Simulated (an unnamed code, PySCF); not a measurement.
# What r²SCAN and CCSD(T) cost for C4H8OS

C4H8OS (SMILES CC(C=O)CS) has 14 atoms, and is taken here as neutral and with spin multiplicity 1. A run at the CCSD(T)/def2-SVP level (128 basis functions) needed 17 s in the unnamed code, on 2 threads of an Intel Xeon Platinum 8488C (Sapphire Rapids).

Neighbour distances include: C–S 1.84 Å, C–O 1.20 Å, C–C 1.52 to 1.54 Å, S–H 1.35 Å. Single points, computed with the unnamed code. Each run used 2 threads of an Intel Xeon Platinum 8488C (Sapphire Rapids).
- MP2 (def2-TZVPP, 309 functions; 10 frozen orbitals): 9.6 s; energy −629.70124 hartree, correlation energy −1.08637 hartree
- CCSD(T) (def2-SVP, 128 functions; 10 frozen orbitals): 17 s; energy −629.17963 hartree, correlation energy −0.96581 hartree

No ratio is drawn from the two times, since the runs differ in settings.

Another geometry was used too. Neighbour distances include: C–S 1.83 Å, C–O 1.20 Å, C–C 1.51 to 1.53 Å, S–H 1.33 Å. Single point, run with PySCF 2.14.0 (with in-house routines). Settings: def2-SVP (128 functions); density fitting; continuum solvent, tetrahydrofuran; B3LYP. Result: energy −630.37034 hartree, HOMO–LUMO gap 5.88 eV, dipole 3.80 D.

Another geometry was used too. Neighbour distances include: C–S 1.83 Å, C–O 1.20 Å, C–C 1.51 to 1.54 Å, S–H 1.33 Å. Single point, run with the unnamed code. Settings: def2-SVP (128 functions); no search from other starts. r²SCAN-D4 took 1.7 s on 2 threads of an Intel Xeon Platinum 8488C (Sapphire Rapids). Result: energy −630.18221 hartree, HOMO–LUMO gap 4.09 eV.

The CCSD(T)/def2-SVP run was launched with `dft run input.yaml --threads 2 --pin off --max-ram 5220MiB --events-out events.jsonl --progress --plain --runs-dir runs`.

Times are wall-clock times, each measured once on a shared host, where other jobs can slow it. The times of the unnamed code are those of a development build of December 2026. Unless noted, its times include a search for a lower state from other starts. The results hold for the settings shown, and need not be converged.
